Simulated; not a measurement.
The cost of calculations on Nb2MoN3

The system is a crystal of composition Nb2MoN3. A run at the r²SCAN level (6 atoms, 12×12×4 k mesh) finished in 18 s, on 1 thread of an Intel Xeon Platinum 8488C (Sapphire Rapids). Every run below took under five minutes.

Cell: 6 atoms, space group P-6m2, edges of 2.939, 2.939 and 8.575 Å, angles of 90°, 90° and 120°, 10.69 Å³ per atom. Single points with forces and stress, computed with an electronic-structure code. Settings: a 12×12×4 k mesh; no spin polarisation. Each run used 1 thread of an Intel Xeon Platinum 8488C (Sapphire Rapids).

Method  Basis        Gap (eV)  Pressure (GPa)  Largest force (eV/Å)  Wall time  Notes
PBE     PAW, 420 eV  none      0.0             0.001                 87 s       also bands on a path, DOS, Bader charges, populations and fields on a grid
r²SCAN  PAW, 500 eV  none      −2.9            0.048                 18 s

No cost ratio is given, since the runs differ in settings.

The r²SCAN run was launched with:
    dft run input.yaml --threads 1 --pin off --max-ram 2560MiB --backend cpu --events-out ev --progress --plain --runs-dir out

Each time is the wall time of a single run on a host shared with other jobs, which makes it rough. The program was a development build of December 2026, and later builds may differ in speed. The results hold for the settings shown, and need not be converged.
